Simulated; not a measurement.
# How long does r²SCAN take for CH2AlGaSi?

CH2AlGaSi has 6 atoms, and is taken here as neutral and with spin multiplicity 1. A run at the r²SCAN-D4/def2-SVP level (92 basis functions) took 2.3 s, on 2 threads of an Arm Neoverse V1.

Neighbour distances include: Ga–Si 2.62 Å, Al–Si 2.54 Å, Si–C 1.98 Å, Al–C 2.05 Å. Single points, run with an electronic-structure code. Each one ran with 2 threads of an Arm Neoverse V1.

| Method | Basis | Energy (hartree) | Wall time | Notes |
| --- | --- | --- | --- | --- |
| r²SCAN-D4 | def2-SVP (92 functions) | −2495.44474 | 2.3 s | no search from other starts |
| HF | STO-3G (43 functions) | −2463.85248 | 1.5 s |  |

No ratio is drawn from the two times, since the runs differ in settings.

The r²SCAN-D4/def2-SVP run was launched with `dft run input.yaml --threads 2 --pin off --max-ram 4350MiB --events-out events.jsonl --progress --plain --runs-dir runs`.

Times are wall-clock times, each measured once on a shared host, where other jobs can slow it. The times of the program are those of a development build of December 2026. Unless noted, its times include a search for a lower state from other starts. Results belong to these settings; their convergence is not shown here.
